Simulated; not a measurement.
How long does r²SCAN take for C3H5FMg?

C3H5FMg (SMILES C=C[CH2][Mg][F]) has 10 atoms, and is taken here as neutral and with spin multiplicity 1. A run at the r²SCAN-D4/def2-SVP level (99 basis functions) finished in 2.0 s, on 2 threads of an Arm Neoverse V1.

Neighbour distances: Mg–F 1.73 Å, Mg–C 2.11 Å, C–C 1.33 to 1.45 Å, C–H 1.08 to 1.09 Å. Single points, run with an electronic-structure code. Each one ran with 2 threads of an Arm Neoverse V1.

Method     Basis                    Energy (hartree)  Wall time  Notes
r²SCAN-D4  def2-SVP (99 functions)  −416.88321        2.0 s      no search from other starts
HF         STO-3G (34 functions)    −410.23600        0.14 s

No cost ratio is given, since the runs differ in settings.

The r²SCAN-D4/def2-SVP run was launched with:
    dft run input.yaml --threads 2 --pin off --max-ram 4350MiB --events-out events.jsonl --progress --plain --runs-dir runs

Each time is the wall time of a single run on a host shared with other jobs, which makes it rough. The program was a development build of December 2026, and later builds may differ in speed. Unless noted, its times include a search for a lower state from other starts. The results hold for the settings shown, and need not be converged.
